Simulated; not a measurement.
# B4: results and run times by method

B4 has 4 atoms, and is taken here as neutral and with spin multiplicity 1. A run at the CCSD(T)/def2-TZVPP level (124 basis functions) finished in 1.8 s, on 4 threads of an Arm Neoverse V2, building on an earlier run. Every run below took under ten seconds.

Neighbour distances: B–B 1.54 to 1.84 Å. Single points, computed with an electronic-structure code. Settings: no search from other starts; started from an earlier run. Hardware for each run: 4 threads of an Arm Neoverse V2.

| Method | Basis | Energy (hartree) | Correlation energy (hartree) | HOMO–LUMO gap (eV) | Wall time | Notes |
| --- | --- | --- | --- | --- | --- | --- |
| PBE-D4 | def2-TZVP (124 functions) | −99.01042 | – | 2.42 | 0.40 s |  |
| revPBE-D4 | def2-TZVP (124 functions) | −99.15603 | – | 2.41 | 0.40 s |  |
| r²SCAN-D4 | def2-TZVP (124 functions) | −99.09271 | – | 2.64 | 0.85 s |  |
| HF | def2-TZVP (124 functions) | −98.45893 | – | 8.95 | 0.25 s |  |
| B3LYP-D4 | def2-TZVP (124 functions) | −99.17209 | – | 3.74 | 0.45 s |  |
| ωB97M-V | def2-TZVP (124 functions) | −99.11582 | – | 8.10 | 1.4 s |  |
| ωB97X-V | def2-TZVP (124 functions) | −99.11906 | – | 8.30 | 1.3 s |  |
| MP2 | def2-TZVP (124 functions) | −98.84351 | −0.38457 | – | 0.40 s | 4 frozen orbitals |
| RPA@PBE | def2-TZVP (124 functions) | −99.06560 | −0.63592 | – | 0.70 s | 4 frozen orbitals |
| CCSD(T) | def2-TZVPP (124 functions) | −98.88621 | −0.42728 | – | 1.8 s | 4 frozen orbitals |

No ratio to PBE-D4/def2-TZVP is drawn for the higher levels, because of different settings or a start from an earlier run.

The CCSD(T)/def2-TZVPP run was launched with `dft run in.yaml --threads 4 --pin off --events-out ev --progress --plain --max-ram 3916MiB`.

Each time is the wall time of a single run on a shared host, where other jobs can slow it. The times of the program are those of a development build of December 2026. Results belong to these settings; their convergence is not shown here.
